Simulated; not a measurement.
# What PBE and RPA@PBE cost for C8H20O4Sn

C8H20O4Sn has 33 atoms, and is taken here as neutral and with spin multiplicity 1. A run at the RPA@PBE/def2-SVP level (294 basis functions) took 32 s, on 4 threads of an Arm Neoverse V2, building on an earlier run.

Neighbour distances: Sn–O 2.00 Å, C–O 1.43 Å, C–C 1.52 Å, C–H 1.11 to 1.12 Å. Single points, computed with an electronic-structure code. Settings: no search from other starts. Each one ran with 4 threads of an Arm Neoverse V2.
- PBE-D4 (def2-SVP, 294 functions; core potential; started from an earlier run): 7.5 s; energy −830.90468 hartree, HOMO–LUMO gap 3.41 eV
- r²SCAN-D4 (def2-TZVP, 542 functions; core potential; started from an earlier run): 30 s; energy −832.11295 hartree, HOMO–LUMO gap 3.94 eV
- HF (STO-3G, 107 functions): 1.9 s; energy −6569.65067 hartree, HOMO–LUMO gap 15.75 eV
- PBE0-D4 (def2-SVP, 294 functions; core potential; started from an earlier run): 18 s; energy −830.96195 hartree, HOMO–LUMO gap 6.02 eV
- MP2 (def2-SVP, 294 functions; 16 frozen orbitals; core potential; started from an earlier run): 19 s; energy −828.93920 hartree, correlation energy −2.00941 hartree
- RPA@PBE (def2-SVP, 294 functions; 16 frozen orbitals; core potential; started from an earlier run): 32 s; energy −830.03071 hartree, correlation energy −3.24171 hartree

No ratio to PBE-D4/def2-SVP is drawn for the higher levels, because of different settings or a start from an earlier run.

The RPA@PBE/def2-SVP run was launched with `dft run in.yaml --threads 4 --pin off --events-out ev --progress --plain --max-ram 6963MiB`.

Times are wall-clock times, each measured once on a host shared with other jobs, which makes it rough. The program was a development build of December 2026, and later builds may differ in speed. Results belong to these settings; their convergence is not shown here.
